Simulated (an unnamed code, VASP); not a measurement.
# How long does HSE06 take for NaHgF3?

The system is a crystal of composition NaHgF3. A run at the HSE06 level (5 atoms, 4×4×4 k mesh) took 13 s in the unnamed code, on 4 threads of an Arm Neoverse V1.

Cell: 5 atoms, space group Pm-3m, edges of 4.499 Å, angles of 90°, 18.21 Å³ per atom. Single points with forces and stress, run with the unnamed code. Settings: no spin polarisation.

| Method | Basis | k mesh | Gap (eV) | Pressure (GPa) | Wall time | Hardware | Notes |
| --- | --- | --- | --- | --- | --- | --- | --- |
| PBE | PAW, 420 eV | 4×4×4 | 0.33 | 2.3 | 0.60 s | 4 threads, Arm Neoverse V1 |  |
| r²SCAN | PAW, 500 eV | 6×6×6 | 0.88 | 0.0 | 4.3 s | 2 threads, Arm Neoverse V2 | also bands on a path |
| HSE06 | PAW, 420 eV | 4×4×4 | 2.04 | 0.5 | 13 s | 4 threads, Arm Neoverse V1 |  |

No ratio to PBE is drawn for r²SCAN or HSE06, because of different hardware or settings or a very short run. From PBE to HSE06 the gap goes from 0.33 to 2.04 eV.

The cell is the same as above. Single points, computed with VASP 6.6.1. Settings: plane waves to 520 eV with PAW (F, Hg, Na_pv); no spin polarisation.

| Method | k mesh | Gap (eV) | Pressure (GPa) | Notes |
| --- | --- | --- | --- | --- |
| PBE | 6×6×6 | 0.30 | 2.7 |  |
| r²SCAN | 6×6×6 | 0.83 | 0.5 |  |
| HSE06 | 4×4×4 | 2.00 | 1.0 | PRECFOCK = Fast |

From PBE to r²SCAN the gap goes from 0.30 to 0.83 eV.

Starting cell: 5 atoms, space group Pm-3m, edges of 4.492 Å, angles of 90°, 18.13 Å³ per atom. Relaxation of cell and atoms, computed with the unnamed code. Settings: plane waves to 500 eV with PAW; a 6×6×6 k mesh; no spin polarisation. r²SCAN+rVV10 took 18 s on 2 threads of an Arm Neoverse V1. Result: relaxed volume 18.00 Å³/atom, gap 0.81 eV.

The HSE06 (unnamed code) run was launched with `dft run input.yaml --threads 4 --pin off --max-ram 4608MiB --backend cpu --events-out ev --progress --plain --runs-dir out`.

Times are wall-clock times, each measured once on a host shared with other jobs, which makes it rough. The times of the unnamed code are those of a development build of December 2026. Gaps are read on the k mesh, which can miss the band edges. The results hold for the settings shown, and need not be converged.
